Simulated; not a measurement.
Timings for C2Sc2: PBE, RPA@PBE and more

C2Sc2 has 4 atoms, and is taken here as neutral and with spin multiplicity 5, which need not be its ground state. A run at the RPA@PBE/def2-TZVP level (152 basis functions) needed 4.5 s, on 4 threads of an Arm Neoverse V2, building on an earlier run. Every run below took under a minute.

Neighbour distances: Sc–Sc 4.13 Å, Sc–C 2.08 to 2.25 Å, C–C 1.31 Å. Single points, run with an electronic-structure code. Settings: unrestricted; no search from other starts. Each one ran with 4 threads of an Arm Neoverse V2.

Method      Basis                      Energy (hartree)  Correlation energy (hartree)  Wall time  Notes
LDA         def2-TZVP (152 functions)  −1592.90038       –                             1.7 s      started from an earlier run
PBE-D4      def2-TZVP (152 functions)  −1596.94159       –                             3.4 s      started from an earlier run
B97M-V      def2-TZVP (152 functions)  −1597.08847       –                             36 s       started from an earlier run
r²SCAN-D4   def2-TZVP (152 functions)  −1597.36174       –                             20 s       started from an earlier run
HF          6-31G (72 functions)       −1594.99603       –                             1.4 s
PBE0-D4     def2-TZVP (152 functions)  −1596.99376       –                             10 s       started from an earlier run
r²SCANh-D4  def2-TZVP (152 functions)  −1597.34216       –                             19 s       started from an earlier run
ωB97M-V     def2-TZVP (152 functions)  −1597.34362       –                             45 s       started from an earlier run
B2PLYP      def2-TZVP (152 functions)  −1597.05979       –                             7.5 s      12 frozen orbitals; started from an earlier run
RPA@PBE     def2-TZVP (152 functions)  −1596.36100       −1.35459                      4.5 s      12 frozen orbitals; started from an earlier run

No ratio to PBE-D4/def2-TZVP is drawn for the higher levels, because of a start from an earlier run.

The RPA@PBE/def2-TZVP run was launched with:
    dft run in.yaml --threads 4 --pin off --events-out ev --progress --plain --max-ram 3916MiB

Times are wall-clock times, each measured once on a host shared with other jobs, which makes it rough. The program was a development build of December 2026, and later builds may differ in speed. The results hold for the settings shown, and need not be converged.
